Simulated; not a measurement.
# What PBE and CCSD(T) cost for C2Cl3N

C2Cl3N has 6 atoms, and is taken here with a charge of +1 and with spin multiplicity 2. A run at the CCSD(T)/def2-TZVPP level (219 basis functions) took 78 s, on one NVIDIA H100 GPU and 2 threads of an AMD EPYC 7R13 (Zen 3). Every run below took under five minutes.

Neighbour distances: C–Cl 1.77 Å, C–N 1.15 Å, C–C 1.46 Å. Single points, computed with an electronic-structure code. Settings: unrestricted.

| Method | Basis | Energy (hartree) | Correlation energy (hartree) | Wall time | Hardware | Notes |
| --- | --- | --- | --- | --- | --- | --- |
| PBE-D4 | def2-TZVPP (219 functions) | −1510.49754 | – | 45 s | 2 threads, AMD EPYC 7R13 (Zen 3) |  |
| r²SCAN-D4 | def2-TZVPP (219 functions) | −1511.02596 | – | 1.7 min | 2 threads, AMD EPYC 7R13 (Zen 3) |  |
| B3LYP-D4 | def2-TZVPP (219 functions) | −1511.23312 | – | 46 s | 2 threads, AMD EPYC 7R13 (Zen 3) |  |
| PBE0-D4 | def2-TZVPP (219 functions) | −1510.57845 | – | 42 s | 2 threads, AMD EPYC 7R13 (Zen 3) |  |
| ωB97M-V | def2-TZVPP (219 functions) | −1511.07057 | – | 85 s | 2 threads, AMD EPYC 7R13 (Zen 3) |  |
| B2PLYP | def2-TZVPP (219 functions) | −1510.68886 | – | 47 s | 2 threads, AMD EPYC 7R13 (Zen 3) | 18 frozen orbitals |
| MP2 | def2-QZVPP (381 functions) | −1509.45245 | −1.11923 | 43 s | 1 × NVIDIA H100 + 2 threads, AMD EPYC 7R13 (Zen 3) | 18 frozen orbitals |
| CCSD(T) | def2-TZVPP (219 functions) | −1509.43520 | −1.14558 | 78 s | 1 × NVIDIA H100 + 2 threads, AMD EPYC 7R13 (Zen 3) | 18 frozen orbitals |

No ratio to PBE-D4/def2-TZVPP is drawn for the higher levels, because of different hardware or settings or searches for a lower state. The T1 diagnostic reaches 0.059, so coupled cluster is less dependable here than usual.

The CCSD(T)/def2-TZVPP run was launched with `dft run in.yaml --threads 2 --pin off --events-out ev --progress --plain --max-ram 22528MiB --backend cuda --devices 0, --max-vram 18GiB`.

Times are wall-clock times, each measured once on a shared host, where other jobs can slow it. Other jobs may have used the GPU too. The program was a development build of December 2026, and later builds may differ in speed. Unless noted, its times include a search for a lower state from other starts. The results hold for the settings shown, and need not be converged.
